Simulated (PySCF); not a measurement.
# C2H8OSi2: results and run times by method

C2H8OSi2 (SMILES C=C[SiH2]O[SiH3]) has 13 atoms, and is taken here as neutral and with spin multiplicity 1. A run at the PBE0/def2-SVP level (118 basis functions) needed 53 s in PySCF, on 1 thread of an Intel Xeon at 2.7 GHz. Every run below took under ten minutes.

Neighbour distances include: Si–O 1.63 to 1.64 Å, Si–C 1.85 Å, C–C 1.33 Å, Si–H 1.48 to 1.49 Å. Single points with forces, run with PySCF 2.14.0. Each run used 1 thread of an Intel Xeon at 2.7 GHz.

| Method | Basis | Energy (hartree) | HOMO–LUMO gap (eV) | Dipole (D) | Wall time | Notes |
| --- | --- | --- | --- | --- | --- | --- |
| PBE | def2-TZVP (215 functions) | −734.86430 | 5.36 | 0.75 | 6.4 min |  |
| TPSS | 6-311G** (154 functions) | −735.41308 | 5.69 | 0.78 | 2.8 min |  |
| HF | def2-SVP (118 functions) | −732.88630 | 14.11 | 0.87 | 17 s |  |
| B3LYP | 6-31G* (99 functions) | −735.28469 | 7.31 | 0.82 | 57 s | Cartesian functions |
| PBE0 | def2-SVP (118 functions) | −734.54837 | 7.66 | 0.78 | 53 s |  |

On like hardware and at like settings, PBE0/def2-SVP took about 3.1 times as long as HF/def2-SVP. No ratio to HF/def2-SVP is drawn for B3LYP/6-31G*, since the runs differ in settings.

The PBE0/def2-SVP run was launched with `OMP_NUM_THREADS=1 python run.py`.

Each time is the wall time of a single run on a host shared with other jobs, which makes it rough. Results belong to these settings; their convergence is not shown here.
